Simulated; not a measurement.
# The cost of calculations on Al7H

Al7H has 8 atoms, and is taken here with a charge of −1 and with spin multiplicity 2. A run at the PBE0-D4/def2-TZVPD level (310 basis functions) needed 61 s, on 4 threads of an Arm Neoverse V1. Every run below took under five minutes.

Neighbour distances: Al–Al 2.54 to 2.82 Å, Al–H 1.75 to 1.83 Å. Single points, computed with an electronic-structure code. Settings: def2-TZVPD (310 functions); unrestricted; no search from other starts. Each run used 4 threads of an Arm Neoverse V1.

| Method | Energy (hartree) | Wall time | Notes |
| --- | --- | --- | --- |
| PBE-D4 | −1696.80848 | 35 s | started from an earlier run |
| LC-ωPBE | −1697.01907 | 67 s | started from an earlier run |
| PBE0-D4 | −1696.93567 | 61 s |  |

No ratio to PBE-D4 is drawn for LC-ωPBE or PBE0-D4, because of different settings or a start from an earlier run. ⟨S²⟩ of the unrestricted determinant reaches 1.01, against 0.75 for a pure spin state.

The PBE0-D4 run was launched with `dft run in.yaml --threads 4 --pin off --events-out ev --progress --plain --max-ram 4787MiB`.

Times are wall-clock times, each measured once on a host shared with other jobs, which makes it rough. The times of the program are those of a development build of December 2026. The results hold for the settings shown, and need not be converged.
